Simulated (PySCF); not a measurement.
What WP04 and PBE0 cost for C10H13OP

C10H13OP (SMILES CP(C)(=O)C=Cc1ccccc1) has 25 atoms, and is taken here as neutral and with spin multiplicity 1. An NMR calculation at the PBE0/pcSseg-1 level (276 basis functions) needed 59 s in PySCF, on 1 thread of an Intel Xeon 6975P-C (Granite Rapids). Every run below took under five minutes.

Neighbour distances: P–O 1.50 Å, C–P 1.80 to 1.82 Å, C–C 1.34 to 1.46 Å, C–H 1.09 to 1.10 Å. NMR calculations, computed with PySCF 2.14.0 (with in-house routines). Settings: pcSseg-1 (276 functions); density fitting. Hardware for each run: 1 thread of an Intel Xeon 6975P-C (Granite Rapids).

Method  Mean C shielding (ppm)  Mean H shielding (ppm)  HOMO–LUMO gap (eV)  Wall time  Notes
PBE0    71.0                    26.68                   5.33                59 s       also field gradients
WP04    59.6                    27.17                   4.44                62 s

No ratio is drawn from the two times, since the runs differ in settings.

Times are wall-clock times, each measured once on a shared host, where other jobs can slow it. Results belong to these settings; their convergence is not shown here.
